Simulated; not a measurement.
# Timings for CH8GaNO: r²SCAN and PBE0

CH8GaNO (SMILES [CH3][GaH-]([NH3+])[OH]) has 12 atoms, and is taken here as neutral and with spin multiplicity 3, which need not be its ground state. A run at the PBE0/def2-TZVPD level (240 basis functions) needed 55 s, on 2 threads of an Arm Neoverse V2. Every run below took under a minute.

Neighbour distances include: Ga–O 1.85 Å, Ga–N 2.16 Å, Ga–C 1.98 Å, Ga–H 1.59 Å. Single point, run with an electronic-structure code. Settings: def2-TZVPD (240 functions); unrestricted. PBE0 took 55 s on 2 threads of an Arm Neoverse V2. Result: energy −2097.21476 hartree.

Another geometry was used too. Neighbour distances include: Ga–O 1.75 Å, Ga–N 2.19 Å, Ga–C 2.02 Å, Ga–H 1.55 Å. Single point, run with an electronic-structure code. Settings: def2-SVP (114 functions); unrestricted; no search from other starts. r²SCAN-D4 took 4.2 s on 2 threads of an Arm Neoverse V2. Result: energy −2097.09509 hartree.

The PBE0/def2-TZVPD run was launched with `dft run input.yaml --threads 2 --pin off --max-ram 4350MiB --events-out events.jsonl --progress --plain --runs-dir runs`.

Each time is the wall time of a single run on a host shared with other jobs, which makes it rough. The program was a development build of December 2026, and later builds may differ in speed. Unless noted, its times include a search for a lower state from other starts. Results belong to these settings; their convergence is not shown here.
